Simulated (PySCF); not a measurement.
# C7H10O at 2 levels of theory: results, times and hardware

C7H10O (SMILES C=CC(C=O)C(=C)C) has 18 atoms, and is taken here as neutral and with spin multiplicity 1. A run at the B3LYP/def2-SVP level (162 basis functions) needed 8.8 s in PySCF, on 1 thread of an AMD EPYC 7B13 (Zen 3). Every run below took under a minute.

Neighbour distances: C–O 1.20 Å, C–C 1.32 to 1.52 Å, C–H 1.08 to 1.11 Å. NMR calculation, computed with PySCF 2.14.0 (with in-house routines). Settings: pcSseg-1 (186 functions); density fitting; continuum solvent, benzene. mPW1PW91 took 24 s on 1 thread of an AMD EPYC 7B13 (Zen 3). Result: mean C shielding 66.2 ppm, mean H shielding 26.92 ppm, HOMO–LUMO gap 6.06 eV.

The geometry is the same as above. Single point, computed with PySCF 2.14.0 (with in-house routines). Settings: def2-SVP (162 functions); density fitting; continuum solvent, benzene. B3LYP took 8.8 s on 1 thread of an AMD EPYC 7B13 (Zen 3). Result: energy −347.67434 hartree, HOMO–LUMO gap 5.61 eV, dipole 3.04 D.

Each time is the wall time of a single run on a shared host, where other jobs can slow it. The results hold for the settings shown, and need not be converged.
